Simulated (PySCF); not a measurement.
# C4H5FN: results and run times by method

C4H5FN (SMILES CC(=C=[N-])CF) has 11 atoms, and is taken here with a charge of −1 and with spin multiplicity 1. An NMR calculation at the PBE0/pcSseg-1 level (127 basis functions) took 8.6 s in PySCF, on 1 thread of an Arm Neoverse V1.

Neighbour distances: C–F 1.52 Å, C–N 1.18 Å, C–C 1.40 to 1.51 Å, C–H 1.10 to 1.11 Å. NMR calculation, run with PySCF 2.14.0 (with in-house routines). Settings: pcSseg-1 (127 functions); density fitting. PBE0 took 8.6 s on 1 thread of an Arm Neoverse V1. Result: mean C shielding 112.0 ppm, mean H shielding 28.24 ppm, HOMO–LUMO gap 5.68 eV.

The geometry is the same as above. Single point, run with PySCF 2.14.0 (with in-house routines). Settings: ma-def2-TZVP (240 functions); density fitting; continuum solvent, dichloromethane. ωB97X-D3(BJ) took 14 s on 1 thread of an Arm Neoverse V1. Result: energy −310.33158 hartree, HOMO–LUMO gap 8.00 eV.

Times are wall-clock times, each measured once on a host shared with other jobs, which makes it rough. The results hold for the settings shown, and need not be converged.
